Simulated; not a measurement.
CH9BSSi2: results and run times by method

CH9BSSi2 has 14 atoms, and is taken here as neutral and with spin multiplicity 1. A run at the CCSD(T)/def2-TZVPP level (314 basis functions) finished in 13 min, on 4 threads of an Arm Neoverse V2.

Neighbour distances include: Si–S 2.27 Å, B–S 2.05 Å, Si–C 1.87 to 1.88 Å, B–Si 1.95 Å. Single points, run with an electronic-structure code. Each one ran with 4 threads of an Arm Neoverse V2.

Method     Basis                       Energy (hartree)  Correlation energy (hartree)  HOMO–LUMO gap (eV)  Dipole (D)  Wall time  Notes
PBE-D4     def2-TZVPP (314 functions)  −1045.03984       –                             4.50                1.71        3.3 s      also forces
r²SCAN-D4  def2-TZVPP (314 functions)  −1045.48892       –                             4.96                1.75        6.5 s      also forces
PBE0-D4    def2-TZVPP (314 functions)  −1045.14877       –                             6.37                –           4.5 s
ωB97M-V    def2-TZVPP (314 functions)  −1045.49019       –                             10.15               1.86        16 s       also forces
ωB97X-V    def2-TZVPP (314 functions)  −1045.44241       –                             10.56               –           11 s
B2PLYP     def2-TZVPP (314 functions)  −1045.16367       –                             –                   –           8.0 s      17 frozen orbitals
MP2        def2-QZVPP (594 functions)  −1044.05312       −0.78121                      –                   –           33 s       17 frozen orbitals
CCSD(T)    def2-TZVPP (314 functions)  −1044.07779       −0.83793                      –                   –           13 min     17 frozen orbitals

With matching settings and hardware, r²SCAN-D4/def2-TZVPP took about 2.0 times as long as PBE-D4/def2-TZVPP, and ωB97M-V/def2-TZVPP about 4.8 times. No ratio to PBE-D4/def2-TZVPP is drawn for the other higher levels, since the runs differ in settings.

The CCSD(T)/def2-TZVPP run was launched with:
    dft run in.yaml --threads 4 --pin off --events-out ev --progress --plain --max-ram 10444MiB

Each time is the wall time of a single run on a shared host, where other jobs can slow it. The program was a development build of December 2026, and later builds may differ in speed. Unless noted, its times include a search for a lower state from other starts. Results belong to these settings; their convergence is not shown here.
